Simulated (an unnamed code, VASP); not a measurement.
What r²SCAN cost for NiSn2

The system is a crystal of composition NiSn2. A relaxation of cell and atoms at the r²SCAN level (3 atoms, 12×12×12 k mesh) finished in 99 s in the unnamed code, on 1 thread of an Arm Neoverse V1.

Starting cell: 3 atoms, space group Fm-3m, edges of 4.492 Å, angles of 60°, 21.37 Å³ per atom. Relaxation of cell and atoms, computed with the unnamed code. Settings: plane waves to 500 eV with PAW; a 12×12×12 k mesh; no spin polarisation. r²SCAN took 99 s on 1 thread of an Arm Neoverse V1. Result: relaxed volume 20.10 Å³/atom, no gap.

Starting cell: 3 atoms, space group Fm-3m, edges of 4.475 Å, angles of 60°, 21.12 Å³ per atom. Relaxation of cell and atoms, computed with VASP 6.6.1. Settings: plane waves to 600 eV with PAW (Ni, Sn_d); a 12×12×12 k mesh; no spin polarisation; PBEsol. Result: relaxed volume 19.85 Å³/atom, no gap.

The r²SCAN run was launched with:
    dft run input.yaml --threads 1 --pin off --max-ram 2560MiB --backend cpu --events-out ev --progress --plain --runs-dir out

Times are wall-clock times, each measured once on a host shared with other jobs, which makes it rough. The times of the unnamed code are those of a development build of December 2026. Results belong to these settings; their convergence is not shown here.
